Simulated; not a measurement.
# The cost of calculations on C8H18N4Si

C8H18N4Si has 31 atoms, and is taken here with a charge of +1 and with spin multiplicity 2. A run at the PBE0-D4/def2-TZVP level (517 basis functions) needed 17 s, on one NVIDIA H100 GPU and 2 threads of an AMD EPYC 7R13 (Zen 3).

Neighbour distances: Si–N 1.90 to 2.11 Å, C–N 1.33 to 1.44 Å, C–C 1.50 Å, C–H 1.11 to 1.12 Å. Single points, run with an electronic-structure code. Settings: unrestricted; density fitting. Each one ran with one NVIDIA H100 GPU and 2 threads of an AMD EPYC 7R13 (Zen 3).

| Method | Basis | Energy (hartree) | Wall time | Notes |
| --- | --- | --- | --- | --- |
| PBE-D4 | def2-TZVP (517 functions) | −823.38250 | 11 s | no search from other starts; started from an earlier run |
| r²SCAN | aug-cc-pVDZ (465 functions) | −823.69587 | 26 s | also forces |
| PBE0-D4 | def2-TZVP (517 functions) | −823.44791 | 17 s | no search from other starts |

No ratio to PBE-D4/def2-TZVP is drawn for r²SCAN/aug-cc-pVDZ or PBE0-D4/def2-TZVP, since the runs differ in settings.

The PBE0-D4/def2-TZVP run was launched with `dft run in.yaml --threads 2 --pin off --events-out ev --progress --plain --max-ram 32768MiB --backend cuda --devices 0, --max-vram 18GiB`.

Times are wall-clock times, each measured once on a shared host, where other jobs can slow it. Other jobs may have used the GPU too. The times of the program are those of a development build of December 2026. Unless noted, its times include a search for a lower state from other starts. The results hold for the settings shown, and need not be converged.
